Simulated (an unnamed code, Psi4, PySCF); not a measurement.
# The cost of calculations on PHF2

PHF2 (SMILES FPF) has 4 atoms, and is taken here as neutral and with spin multiplicity 1. A run at the CCSD(T)/def2-TZVPP level (118 basis functions) took 9.5 s in the unnamed code, on one NVIDIA H100 GPU and 2 threads of an AMD EPYC 7R13 (Zen 3).

Neighbour distances: P–F 1.62 Å, P–H 1.42 Å. Single points, computed with the unnamed code. Settings: STO-3G (20 functions). Each run used 1 thread of an Arm Neoverse V1.

| Method | Energy (hartree) | Correlation energy (hartree) | Wall time | Notes |
| --- | --- | --- | --- | --- |
| BLYP | −534.74096 | – | 1.0 s |  |
| PBE | −534.47427 | – | 0.98 s |  |
| r²SCAN | −534.77608 | – | 2.4 s |  |
| HF | −533.54875 | – | 0.10 s |  |
| B3LYP | −534.82606 | – | 0.95 s |  |
| HSE06 | −534.54570 | – | 1.3 s |  |
| PBE0 | −534.55856 | – | 1.0 s |  |
| B2PLYP | −534.47115 | – | 1.4 s | 7 frozen orbitals |
| MP2 | −533.61375 | −0.06500 | 0.12 s | 7 frozen orbitals |
| RPA@PBE | −533.68803 | −0.17917 | 1.5 s | 7 frozen orbitals |
| CCSD(T) | −533.63916 | −0.09041 | 0.18 s | 7 frozen orbitals |
| CCSDT | −533.63990 | −0.09116 | 0.30 s | 7 frozen orbitals |
| CCSDT(Q) | −533.64002 | −0.09127 | 0.34 s | 7 frozen orbitals |
| CCSDTQ | −533.63999 | −0.09124 | 8.1 s | 7 frozen orbitals |
| full CI | −533.63998 | – | 0.40 s | 7 frozen orbitals |

At the same numerical settings on the same kind of machine, PBE0 took about as long as BLYP, B2PLYP about 1.3 times as long and RPA@PBE about 1.4 times as long. No ratio to BLYP is drawn for some of the others, because of different settings or a very short run. CCSDTQ lies 0.83 millihartree below CCSD(T).

The geometry is the same as above. Single points, computed with PySCF 2.14.0. Settings: STO-6G (20 functions). Hardware for each run: 1 thread of an Arm Neoverse V2.

| Method | Energy (hartree) | Correlation energy (hartree) | HOMO–LUMO gap (eV) | Dipole (D) | Notes |
| --- | --- | --- | --- | --- | --- |
| PBE | −538.98590 | – | 6.59 | 0.69 |  |
| r²SCAN | −539.29629 | – | 7.34 | 0.86 |  |
| PBE0 | −539.05998 | – | 9.75 | 0.94 |  |
| B2PLYP | −538.97228 | – | – | – | 7 frozen orbitals |
| MP2 | −538.09252 | −0.06449 | – | – | 7 frozen orbitals |
| CISD | −538.11281 | −0.08478 | – | – | 7 frozen orbitals |
| CCSD(T) | −538.11781 | −0.08978 | – | – | 7 frozen orbitals |
| CCSDTQ | −538.11863 | −0.09060 | – | – | 7 frozen orbitals |

CCSDTQ lies 0.82 millihartree below CCSD(T).

Another geometry was used too. Neighbour distances: P–F 1.63 Å, P–H 1.40 Å. Single points, run with the unnamed code.

| Method | Basis | Energy (hartree) | Correlation energy (hartree) | Wall time | Hardware | Notes |
| --- | --- | --- | --- | --- | --- | --- |
| PBE | cc-pVDZ (51 functions) | −541.22886 | – | 4.4 s | 1 thread, AMD EPYC 7R13 (Zen 3) | unrestricted |
| CCSD(T) | def2-TZVPP (118 functions) | −540.92771 | −0.71300 | 9.5 s | 1 × NVIDIA H100 + 2 threads, AMD EPYC 7R13 (Zen 3) | 7 frozen orbitals |
| CCSDT(Q) | cc-pVDZ (51 functions) | −540.64169 | −0.54886 | 4.0 s | 1 × NVIDIA H100 + 2 threads, AMD EPYC 7R13 (Zen 3) | 7 frozen orbitals |

No ratio to PBE/cc-pVDZ is drawn for CCSD(T)/def2-TZVPP or CCSDT(Q)/cc-pVDZ, since the runs differ in hardware and settings. ⟨S²⟩ of the unrestricted determinant reaches 0.73, against 0.00 for a pure spin state.

Neighbour distances: P–F 1.62 Å, P–H 1.42 Å. Single points, computed with Psi4 1.11.

| Method | Basis | Energy (hartree) | Correlation energy (hartree) | HOMO–LUMO gap (eV) | Dipole (D) | Hardware | Notes |
| --- | --- | --- | --- | --- | --- | --- | --- |
| r²SCAN | def2-TZVPP (118 functions) | −541.67937 | – | 5.57 | 1.55 | 1 thread, Intel Xeon at 2.7 GHz | also forces |
| SCAN0 | cc-pVTZ-F12 (186 functions) | −541.71930 | – | 7.61 | 1.67 | 1 thread, AMD EPYC 7B13 (Zen 3) | density fitting; also forces |
| MP2 | 3-21G (33 functions) | −537.68285 | −0.29123 | – | – | 1 thread, AMD EPYC 7B13 (Zen 3) | 7 frozen orbitals |

No ratio to r²SCAN/def2-TZVPP is drawn for SCAN0/cc-pVTZ-F12 or MP2/3-21G, since the runs differ in hardware and settings.

The CCSD(T)/def2-TZVPP run was launched with `dft run in.yaml --threads 2 --pin off --events-out ev --progress --plain --max-ram 24576MiB --backend cuda --devices 0, --max-vram 18GiB`.

Each time is the wall time of a single run on a host shared with other jobs, which makes it rough. Other jobs may have used the GPU too. The unnamed code was a development build of December 2026, and later builds may differ in speed. Unless noted, its times include a search for a lower state from other starts. Results belong to these settings; their convergence is not shown here.
